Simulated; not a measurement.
# How long does HSE06 take for YMo22S48?

The system is a supercell of composition YMo22S48 with a charge of −4 per cell. A run at the HSE06 level (71 atoms, 1×1×1 shifted k mesh) took 45 s, on one NVIDIA H100 GPU and 4 threads of an AMD EPYC 7R13 (Zen 3). Every run below took under a minute.

Cell: 71 atoms, edges of 10.816, 10.816 and 12.083 Å, angles of 90°, 90° and 120°, 17.24 Å³ per atom. Single points with forces, computed with an electronic-structure code. Settings: a 1×1×1 shifted k mesh; spin-polarised; total moment held. Each run used one NVIDIA H100 GPU and 4 threads of an AMD EPYC 7R13 (Zen 3).

| Method | Basis | Gap (eV) | Largest force (eV/Å) | Net moment (μB) | Wall time |
| --- | --- | --- | --- | --- | --- |
| r²SCAN | PAW (an earlier set), 500 eV | 0.44 | 0.243 | 1.00 | 12 s |
| HSE06 | PAW (an earlier set), 420 eV | – | 0.623 | – | 45 s |

No ratio is drawn from the two times, since the runs differ in settings. At one k point in this cell, the results of HSE06 may be off.

Times are wall-clock times, each measured once on a shared host, where other jobs can slow it. Other jobs may have used the GPU too. The program was a development build of December 2026, and later builds may differ in speed. With spin, its times can include a search for a lower state. Gaps lie between the cell's highest filled and lowest empty level on the k mesh. Some runs may not have reached the lowest state. The results hold for the settings shown, and need not be converged.
